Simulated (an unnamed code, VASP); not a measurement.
# The cost of calculations on Be2Pd

The system is a crystal of composition Be2Pd. A relaxation of cell and atoms at the r²SCAN level (6 atoms, 10×10×10 k mesh) took 69 s in the unnamed code, on 1 thread of an Arm Neoverse V1.

Starting cell: 6 atoms, space group Fd-3m, edges of 4.459 Å, angles of 60°, 10.45 Å³ per atom. Relaxation of cell and atoms, run with the unnamed code. Settings: plane waves to 500 eV with PAW; a 10×10×10 k mesh; no spin polarisation. r²SCAN took 69 s on 1 thread of an Arm Neoverse V1. Result: relaxed volume 10.00 Å³/atom, no gap.

Starting cell: 6 atoms, space group Fd-3m, edges of 4.345 Å, angles of 60°, 9.67 Å³ per atom. Relaxation of cell and atoms, run with VASP 6.6.1. Settings: plane waves to 600 eV with PAW (Be, Pd); a 9×9×9 k mesh; no spin polarisation; LDA with 1 MPI rank on an Intel Xeon. Result: relaxed volume 9.60 Å³/atom, no gap.

The r²SCAN run was launched with `dft run input.yaml --threads 1 --pin off --max-ram 2560MiB --backend cpu --events-out ev --progress --plain --runs-dir out`.

Each time is the wall time of a single run on a host shared with other jobs, which makes it rough. The times of the unnamed code are those of a development build of December 2026. The results hold for the settings shown, and need not be converged.
